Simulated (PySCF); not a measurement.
# TlF2 at 6 levels of theory: results, times and hardware

TlF2 has 3 atoms, and is taken here with a charge of +1 and with spin multiplicity 1. A run at the B3LYP level (54 basis functions) finished in 0.90 s in PySCF, on 2 threads of an Arm Neoverse V2, building on an earlier run.

Neighbour distances: Tl–F 1.92 Å. Single points with forces, computed with PySCF 2.14.0. Settings: Tl def2-SVP with ECP60, F def2-SVP (54 functions); density fitting; started from an earlier run. Each run used 2 threads of an Arm Neoverse V2.

| Method | Energy (hartree) | HOMO–LUMO gap (eV) | Wall time |
| --- | --- | --- | --- |
| BLYP | −371.65293 | 3.60 | 1.1 s |
| BP86 | −371.82318 | 3.63 | 1.1 s |
| M06-L | −371.77527 | 4.35 | 1.3 s |
| HF | −369.86171 | 15.52 | 0.50 s |
| B3LYP | −371.73020 | 6.07 | 0.90 s |
| TPSSh | −371.61794 | 5.13 | 1.4 s |

No ratio to BLYP is drawn for M06-L, B3LYP or TPSSh, because of a start from an earlier run.

The B3LYP run was launched with `OMP_NUM_THREADS=2 python run.py`.

Times are wall-clock times, each measured once on a host shared with other jobs, which makes it rough. The results hold for the settings shown, and need not be converged.
